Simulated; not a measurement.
How long does CCSD(T) take for CH4AsBS?

CH4AsBS (SMILES B1SC[AsH]1) has 8 atoms, and is taken here as neutral and with spin multiplicity 1. A run at the CCSD(T)/def2-TZVPP level (208 basis functions) took 2.1 min, on 2 threads of an Arm Neoverse V1.

Neighbour distances include: C–As 2.01 Å, B–As 2.04 Å, C–S 1.82 Å, B–S 1.77 Å. Single points, run with an electronic-structure code. Each run used 2 threads of an Arm Neoverse V1.

Method     Basis                       Energy (hartree)  Correlation energy (hartree)  HOMO–LUMO gap (eV)  Dipole (D)  Wall time  Notes
LDA        def2-TZVPP (208 functions)  −2694.15078       –                             3.56                –           1.7 s
revPBE-D4  def2-TZVPP (208 functions)  −2699.22386       –                             3.64                –           3.0 s
B97M-V     def2-TZVPP (208 functions)  −2698.96658       –                             4.12                –           15 s
r²SCAN-D4  def2-TZVPP (208 functions)  −2699.39103       –                             4.05                1.12        7.5 s      also forces
HSE06-D4   def2-TZVPP (208 functions)  −2698.96991       –                             4.76                –           5.5 s
PBE0-D4    def2-TZVPP (208 functions)  −2698.98021       –                             5.53                –           4.8 s
ωB97X-V    def2-TZVPP (208 functions)  −2699.18343       –                             9.85                –           13 s
B2PLYP     def2-TZVPP (208 functions)  −2698.90212       –                             –                   –           8.0 s      16 frozen orbitals
MP2        def2-QZVPP (393 functions)  −2697.72802       −1.02617                      –                   –           29 s       16 frozen orbitals
RPA@PBE    def2-TZVPP (208 functions)  −2697.75230       −1.16583                      –                   –           6.5 s      16 frozen orbitals
CCSD(T)    def2-TZVPP (208 functions)  −2697.42421       −0.78113                      –                   –           2.1 min    16 frozen orbitals

With matching settings and hardware, B2PLYP/def2-TZVPP took about 4.7 times as long as LDA/def2-TZVPP, RPA@PBE/def2-TZVPP about 3.8 times and CCSD(T)/def2-TZVPP about 74 times. No ratio to LDA/def2-TZVPP is drawn for r²SCAN-D4/def2-TZVPP or MP2/def2-QZVPP, since the runs differ in settings.

The CCSD(T)/def2-TZVPP run was launched with:
    dft run in.yaml --threads 2 --pin off --events-out ev --progress --plain --max-ram 4352MiB

Times are wall-clock times, each measured once on a shared host, where other jobs can slow it. The times of the program are those of a development build of December 2026. Unless noted, its times include a search for a lower state from other starts. The results hold for the settings shown, and need not be converged.
